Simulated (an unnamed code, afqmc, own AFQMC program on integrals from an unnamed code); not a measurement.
# What PBE and CCSDT(Q) cost for GeSiH3

GeSiH3 has 5 atoms, and is taken here with a charge of +1 and with spin multiplicity 3, which need not be its ground state. A run at the CCSDT(Q)/cc-pVTZ level (119 basis functions) finished in 19 s in the unnamed code, on one NVIDIA H100 GPU and 2 threads of an AMD EPYC 7R13 (Zen 3).

Neighbour distances: Ge–Si 2.44 Å, Si–H 1.49 to 1.50 Å. Single points, run with the unnamed code.

| Method | Basis | Energy (hartree) | Correlation energy (hartree) | Wall time | Hardware | Notes |
| --- | --- | --- | --- | --- | --- | --- |
| PBE | cc-pVTZ (119 functions) | −2367.48856 | – | 3.4 s | 1 × NVIDIA H100 + 2 threads, AMD EPYC 7R13 (Zen 3) | unrestricted |
| B97M-V | cc-pVTZ (119 functions) | −2367.48786 | – | 4.4 s | 1 × NVIDIA H100 + 2 threads, AMD EPYC 7R13 (Zen 3) | unrestricted |
| r²SCAN | cc-pVTZ (119 functions) | −2367.91668 | – | 3.5 s | 1 × NVIDIA H100 + 2 threads, AMD EPYC 7R13 (Zen 3) | unrestricted |
| HF | cc-pVTZ (119 functions) | −2365.76397 | – | 9.5 s | 1 thread, AMD EPYC 7R13 (Zen 3) | unrestricted |
| B3LYP | cc-pVTZ (119 functions) | −2368.03006 | – | 3.7 s | 1 × NVIDIA H100 + 2 threads, AMD EPYC 7R13 (Zen 3) | unrestricted |
| PBE0 | cc-pVTZ (119 functions) | −2367.57187 | – | 2.2 s | 1 × NVIDIA H100 + 2 threads, AMD EPYC 7R13 (Zen 3) | unrestricted |
| ωB97M-V | cc-pVTZ (119 functions) | −2367.81254 | – | 4.3 s | 1 × NVIDIA H100 + 2 threads, AMD EPYC 7R13 (Zen 3) | unrestricted |
| B2PLYP | cc-pVTZ (119 functions) | −2367.42354 | – | 6.0 s | 1 × NVIDIA H100 + 2 threads, AMD EPYC 7R13 (Zen 3) | 19 frozen orbitals; unrestricted |
| MP2 | def2-mTZVP (67 functions) | −2365.81764 | −0.11568 | 0.57 s | 1 thread, Arm Neoverse V2 | 19 frozen orbitals; unrestricted; no search from other starts |
| RPA@PBE | cc-pVTZ (119 functions) | −2366.10888 | −0.38405 | 3.3 s | 1 × NVIDIA H100 + 2 threads, AMD EPYC 7R13 (Zen 3) | 19 frozen orbitals; unrestricted |
| SC-NEVPT2(2,4) | 6-31G* (60 functions) | −2365.51760 | – | 7.0 s | 1 thread, Arm Neoverse V2 | frozen core; restricted open-shell; also forces |
| CCSD(T) | cc-pVTZ (119 functions) | −2365.97660 | −0.21260 | 5.5 s | 1 × NVIDIA H100 + 2 threads, AMD EPYC 7R13 (Zen 3) | 19 frozen orbitals; unrestricted |
| CCSD(T) | def2-QZVPP (249 functions) | −2365.99553 | −0.22260 | 56 s | 1 × NVIDIA H100 + 1 thread, AMD EPYC 7R13 (Zen 3) | 19 frozen orbitals; unrestricted |
| CCSDT(Q) | cc-pVTZ (119 functions) | −2365.97825 | −0.21425 | 19 s | 1 × NVIDIA H100 + 2 threads, AMD EPYC 7R13 (Zen 3) | 19 frozen orbitals; unrestricted |

No ratio to PBE/cc-pVTZ is drawn for the higher levels, because of different hardware or settings or searches for a lower state. CCSDT(Q)/cc-pVTZ lies 1.65 millihartree below CCSD(T)/cc-pVTZ.

The geometry is the same as above. Single point, run with afqmc (an in-house AFQMC program). Settings: cc-pVDZ (60 functions); unrestricted; 10 correlated electrons; integrals made beforehand. AFQMC/HF (phaseless, with the HF trial state; statistical error 1.49 millihartree) result: energy −2365.85789 hartree.

The CCSDT(Q)/cc-pVTZ run was launched with `dft run in.yaml --threads 2 --pin off --events-out ev --progress --plain --max-ram 16896MiB --backend cuda --devices 0, --max-vram 18GiB`.

Each time is the wall time of a single run on a host shared with other jobs, which makes it rough. Other jobs may have used the GPU too. The times of the unnamed code are those of a development build of December 2026. Unless noted, its times include a search for a lower state from other starts. Results belong to these settings; their convergence is not shown here.
